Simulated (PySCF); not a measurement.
What PBE and CCSD(T) cost for YSiH3OCl2

YSiH3OCl2 has 8 atoms, and is taken here as neutral and with spin multiplicity 1. A run at the CCSD(T)/def2-TZVP level (200 basis functions) needed 7.0 min in PySCF, on 2 threads of an AMD EPYC 9R45 (Zen 5).

Neighbour distances include: Y–Cl 2.45 to 2.46 Å, Y–Si 3.65 Å, Y–O 2.01 Å, Si–O 1.64 Å. Single points, computed with PySCF 2.14.0. Settings: density fitting; core potential. Each one ran with 2 threads of an AMD EPYC 9R45 (Zen 5).

Method     Basis                       Energy (hartree)  Correlation energy (hartree)  HOMO–LUMO gap (eV)  Dipole (D)  Wall time  Notes
PBE-D4     def2-TZVPP (255 functions)  −1325.00018       –                             4.04                1.43        15 s
SVWN5      def2-TZVPP (255 functions)  −1320.81867       –                             3.95                1.51        11 s
r²SCAN-D4  def2-TZVPP (255 functions)  −1325.50303       –                             4.81                1.45        21 s
B3LYP-D4   def2-TZVPP (255 functions)  −1325.68789       –                             5.63                1.46        9.9 s
PBE0-D4    def2-TZVPP (255 functions)  −1325.09211       –                             6.23                1.46        9.9 s
ωB97M-V    def2-TZVPP (255 functions)  −1325.44282       –                             9.92                1.41        49 s
PBE-QIDH   def2-TZVPP (255 functions)  −1324.77849       –                             –                   –           9.0 s      16 frozen orbitals
MP2        def2-TZVPP (255 functions)  −1323.80584       −0.98472                      –                   –           3.6 s      16 frozen orbitals
CCSD(T)    def2-TZVP (200 functions)   −1323.86126       −1.04346                      –                   –           7.0 min    16 frozen orbitals

At the same numerical settings on the same kind of machine, ωB97M-V/def2-TZVPP took about 3.2 times as long as PBE-D4/def2-TZVPP, PBE-QIDH/def2-TZVPP about 0.59 times and MP2/def2-TZVPP about 0.24 times. A ratio under one can come from fewer iterations or a quieter host. No ratio to PBE-D4/def2-TZVPP is drawn for CCSD(T)/def2-TZVP, since the runs differ in settings.

The CCSD(T)/def2-TZVP run was launched with:
    python input.py

Each time is the wall time of a single run on a host shared with other jobs, which makes it rough. Results belong to these settings; their convergence is not shown here.
